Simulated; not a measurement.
# The cost of calculations on MgGe64

The system is a supercell of composition MgGe64 with a charge of −1 per cell. A run at the HSE06 level (65 atoms, 1×1×1 shifted k mesh) took 84 s, on one NVIDIA GB200 GPU and 8 threads of an Arm Neoverse V2. Every run below took under five minutes.

Cell: 65 atoms, edges of 11.351 Å, angles of 90°, 22.50 Å³ per atom. Single point with forces, populations and analysis of states, run with an electronic-structure code. Settings: plane waves to 420 eV with PAW; a 1×1×1 shifted k mesh; spin-polarised; symmetry off. HSE06 took 84 s on one NVIDIA GB200 GPU and 8 threads of an Arm Neoverse V2. Result: largest force 0.069 eV/Å.

At one k point in this cell, the results of HSE06 may be off.

Starting cell: 65 atoms, edges of 11.351 Å, angles of 90°, 22.50 Å³ per atom. Its atoms' positions may differ from those above. Relaxation of the atoms, computed with an electronic-structure code. Further output: populations. Settings: plane waves to 420 eV with PAW; a 1×1×1 shifted k mesh; spin-polarised; symmetry off. PBEsol took 5.5 s on one NVIDIA GB200 GPU and 8 threads of an Arm Neoverse V2. Result: gap 0.09 eV, net moment 0.98 μB.

The HSE06 run was launched with `dft run in.yaml --threads 8 --pin off --max-ram 118750MiB --runs-dir r --events-out ev --progress --plain --backend cuda --devices 0, --max-vram 170GiB`.

Times are wall-clock times, each measured once on a host shared with other jobs, which makes it rough. Other jobs may have used the GPU too. The program was a development build of December 2026, and later builds may differ in speed. With spin, its times can include a search for a lower state. Gaps lie between the cell's highest filled and lowest empty level on the k mesh. The results hold for the settings shown, and need not be converged.
